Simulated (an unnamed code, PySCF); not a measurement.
# GePH6Cl: results and run times by method

GePH6Cl (SMILES P.[Cl][GeH3]) has 9 atoms, and is taken here as neutral and with spin multiplicity 1. A TDDFT calculation at the CAM-B3LYP/def2-SVPD level (137 basis functions) needed 18 s in PySCF, on 1 thread of an AMD EPYC 7R43 (Zen 3).

Neighbour distances: Ge–Cl 2.19 Å, Ge–H 1.53 Å, P–H 1.43 Å. No bond of normal length joins GeH3Cl and PH3, which come within 3.48 Å. TDDFT calculation with polarisability, computed with PySCF 2.14.0 (with in-house routines). Settings: def2-SVPD (137 functions); density fitting. CAM-B3LYP (6 singlets and 2 triplets) took 18 s on 1 thread of an AMD EPYC 7R43 (Zen 3). Result: lowest singlet excitation 6.75 eV, HOMO–LUMO gap 9.30 eV.

Neighbour distances at the start: Ge–Cl 2.21 Å, Ge–H 1.53 Å, P–H 1.43 Å. No bond of normal length joins GeH3Cl and PH3, which come within 2.57 Å. Geometry optimisation, computed with the unnamed code. Settings: def2-SVP (98 functions); r²SCAN-D4. Result: energy −2881.59532 hartree, dipole 1.71 D.

The r²SCAN-D4/def2-SVP run was launched with `dft run input.yaml --threads 4 --pin off --max-ram 5120MiB --backend cpu --events-out ev --progress --plain --runs-dir out`.

Each time is the wall time of a single run on a host shared with other jobs, which makes it rough. The results hold for the settings shown, and need not be converged.
